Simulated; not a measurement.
# GeNH5: results and run times by method

GeNH5 has 7 atoms, and is taken here as neutral and with spin multiplicity 1. A run at the CCSD(T)/def2-TZVPD level (136 basis functions) finished in 25 s, on 1 thread of an Intel Xeon at 2.7 GHz. Every run below took under a minute.

Neighbour distances: Ge–N 2.31 Å, Ge–H 1.63 Å, N–H 1.01 Å. Single points, computed with an electronic-structure code. Hardware for each run: 1 thread of an Intel Xeon at 2.7 GHz.

| Method | Basis | Energy (hartree) | Correlation energy (hartree) | Wall time | Notes |
| --- | --- | --- | --- | --- | --- |
| PBE | def2-SVPD (98 functions) | −2134.04892 | – | 2.2 s |  |
| RPBE-D3(BJ) | def2-SVPD (98 functions) | −2134.36675 | – | 1.5 s |  |
| B97M-V | def2-SVPD (98 functions) | −2134.03966 | – | 5.7 s |  |
| HF | def2-SVPD (98 functions) | −2132.39711 | – | 0.97 s |  |
| B3LYP-D4 | def2-SVPD (98 functions) | −2134.49873 | – | 1.8 s |  |
| HSE06-D4 | def2-SVPD (98 functions) | −2134.10783 | – | 1.9 s |  |
| ωB97M-V | def2-SVPD (98 functions) | −2134.28464 | – | 5.7 s |  |
| B2PLYP | def2-SVPD (98 functions) | −2134.00130 | – | 3.9 s | 10 frozen orbitals |
| MP2 | def2-SVPD (98 functions) | −2132.82961 | −0.43249 | 1.9 s | 10 frozen orbitals |
| RPA@PBE | def2-SVPD (98 functions) | −2133.06240 | −0.69679 | 3.6 s | 10 frozen orbitals |
| CCSD(T) | def2-SVPD (98 functions) | −2132.86915 | −0.47202 | 8.7 s | 10 frozen orbitals |
| CCSD(T) | def2-TZVPD (136 functions) | −2133.24224 | −0.51941 | 25 s | 10 frozen orbitals |

On like hardware and at like settings, B97M-V/def2-SVPD took about 2.6 times as long as PBE/def2-SVPD, ωB97M-V/def2-SVPD about 2.6 times and RPA@PBE/def2-SVPD about 1.7 times. No ratio to PBE/def2-SVPD is drawn for some of the others, since the runs differ in settings. MP2/def2-SVPD gives 92 % of the correlation energy of CCSD(T)/def2-SVPD.

The CCSD(T)/def2-TZVPD run was launched with `dft run input.yaml --threads 1 --pin off --max-ram 2610MiB --events-out events.jsonl --progress --plain --runs-dir runs`.

Times are wall-clock times, each measured once on a shared host, where other jobs can slow it. The times of the program are those of a development build of December 2026. Unless noted, its times include a search for a lower state from other starts. Results belong to these settings; their convergence is not shown here.
